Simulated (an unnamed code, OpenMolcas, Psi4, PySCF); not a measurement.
# Timings for CH3BO: CCSD(T) and more

CH3BO has 6 atoms, and is taken here as neutral and with spin multiplicity 1. A run at the CCSD(T)/def2-TZVPP level (135 basis functions) needed 7.5 s in the unnamed code, on 2 threads of an AMD EPYC 7R43 (Zen 3), building on an earlier run.

Neighbour distances: C–O 1.14 Å, B–C 1.50 Å, B–H 1.22 Å. Single points, computed with the unnamed code. Settings: no search from other starts; started from an earlier run. Hardware for each run: 2 threads of an AMD EPYC 7R43 (Zen 3).

| Method | Basis | Energy (hartree) | Correlation energy (hartree) | HOMO–LUMO gap (eV) | Dipole (D) | Wall time | Notes |
| --- | --- | --- | --- | --- | --- | --- | --- |
| BLYP-D4 | def2-TZVP (111 functions) | −139.99459 | – | 5.71 | – | 0.75 s |  |
| revPBE-D4 | def2-TZVP (111 functions) | −139.99664 | – | 5.77 | – | 0.70 s |  |
| B97M-V | def2-TZVP (111 functions) | −140.01121 | – | 6.32 | – | 2.7 s |  |
| r²SCAN-D4 | def2-TZVP (111 functions) | −139.94498 | – | 6.26 | 1.14 | 1.7 s | also forces |
| HF | def2-TZVP (111 functions) | −139.19304 | – | 15.38 | – | 0.55 s |  |
| B3LYP-D4 | def2-TZVP (111 functions) | −140.03535 | – | 7.57 | – | 0.85 s |  |
| HSE06-D4 | def2-TZVP (111 functions) | −139.84749 | – | 7.28 | – | 1.0 s |  |
| ωB97M-V | def2-TZVP (111 functions) | −139.96465 | – | 12.55 | – | 2.6 s |  |
| PBE-QIDH | def2-TZVP (111 functions) | −139.82472 | – | – | – | 1.7 s | 3 frozen orbitals |
| MP2 | def2-TZVP (111 functions) | −139.68684 | −0.49380 | – | – | 0.60 s | 3 frozen orbitals |
| RPA@PBE | def2-TZVP (111 functions) | −139.96027 | −0.80564 | – | – | 1.4 s | 3 frozen orbitals |
| CCSD(T) | def2-TZVPP (135 functions) | −139.73502 | −0.54139 | – | – | 7.5 s | 3 frozen orbitals |

No ratio to BLYP-D4/def2-TZVP is drawn for the higher levels, because of different settings or a start from an earlier run.

Another geometry was used too. Neighbour distances: C–O 1.13 Å, B–C 1.51 Å, B–H 1.21 Å. Single points, computed with Psi4 1.11. Settings: def2-TZVP (111 functions).

| Method | Energy (hartree) | Correlation energy (hartree) | HOMO–LUMO gap (eV) | Dipole (D) | Hardware | Notes |
| --- | --- | --- | --- | --- | --- | --- |
| PBE | −139.85112 | – | 5.87 | 1.26 | 1 thread, Intel Xeon 6975P-C (Granite Rapids) |  |
| r²SCAN | −139.94461 | – | 6.41 | 1.26 | 1 thread, AMD EPYC 7R43 (Zen 3) | also forces |
| HF | −139.19658 | – | 15.61 | 1.68 | 1 thread, Intel Xeon Platinum 8488C (Sapphire Rapids) | also forces |
| PBE0 | −139.85386 | – | 8.23 | 1.37 | 1 thread, AMD EPYC 7R43 (Zen 3) | also forces |
| B2PLYP | −139.91000 | – | – | – | 1 thread, AMD EPYC 7R43 (Zen 3) | 3 frozen orbitals; density fitting for correlation |
| MP2 | −139.68710 | −0.49051 | – | – | 1 thread, Intel Xeon Platinum 8488C (Sapphire Rapids) | 3 frozen orbitals |
| MP3 | −139.69793 | −0.50135 | – | – | 1 thread, Intel Xeon Platinum 8488C (Sapphire Rapids) | 3 frozen orbitals |
| CCSD(T) | −139.72874 | −0.53215 | – | – | 1 thread, Intel Xeon 6975P-C (Granite Rapids) | 3 frozen orbitals |

MP2 gives 92 % of the correlation energy of CCSD(T).

Another geometry was used too. Neighbour distances: C–O 1.14 Å, B–C 1.47 Å, B–H 1.19 Å. Single points, computed with PySCF 2.14.0.

| Method | Basis | Energy (hartree) | Correlation energy (hartree) | HOMO–LUMO gap (eV) | Dipole (D) | Hardware | Notes |
| --- | --- | --- | --- | --- | --- | --- | --- |
| PBE | def2-TZVP (111 functions) | −139.85025 | – | 5.86 | 1.05 | 1 thread, Arm Neoverse V1 |  |
| r²SCAN | def2-TZVP (111 functions) | −139.94344 | – | 6.39 | 1.05 | 1 thread, Arm Neoverse V1 |  |
| PBE0 | def2-TZVP (111 functions) | −139.85200 | – | 8.21 | 1.16 | 1 thread, Arm Neoverse V1 |  |
| B2PLYP | def2-TZVP (111 functions) | −139.90822 | – | – | – | 1 thread, Arm Neoverse V1 | 3 frozen orbitals |
| MP2 | ccECP-cc-pVTZ (129 functions) | −26.21788 | −0.50219 | – | – | 1 thread, Intel Xeon Platinum 8488C (Sapphire Rapids) | core potential |
| CCSD(T) | def2-TZVP (111 functions) | −139.72613 | −0.53562 | – | – | 1 thread, Arm Neoverse V1 | 3 frozen orbitals |

Neighbour distances: C–O 1.13 Å, B–C 1.51 Å, B–H 1.21 Å. Single points, computed with OpenMolcas 26.06. Settings: def2-TZVP (111 functions). Each one ran with 1 thread of an Arm Neoverse V2.

| Method | Energy (hartree) | Correlation energy (hartree) | HOMO–LUMO gap (eV) | Dipole (D) | Notes |
| --- | --- | --- | --- | --- | --- |
| PBE | −139.85112 | – | 5.87 | 1.26 | also forces |
| r²SCAN | −139.94460 | – | 6.41 | 1.26 | also forces |
| HF | −139.19658 | – | 15.61 | 1.68 | also forces |
| B3LYP | −140.03220 | – | 7.73 | 1.38 | also forces |
| B2PLYP | −139.91001 | – | – | – | 3 frozen orbitals |
| MP2 | −139.68710 | −0.49051 | – | – | 3 frozen orbitals |
| CCSD(T) | −139.72874 | −0.53215 | – | – | 3 frozen orbitals; Cholesky decomposition |

The CCSD(T)/def2-TZVPP run was launched with `dft run in.yaml --threads 2 --pin off --events-out ev --progress --plain --max-ram 4352MiB`.

Times are wall-clock times, each measured once on a shared host, where other jobs can slow it. The unnamed code was a development build of December 2026, and later builds may differ in speed. Results belong to these settings; their convergence is not shown here.
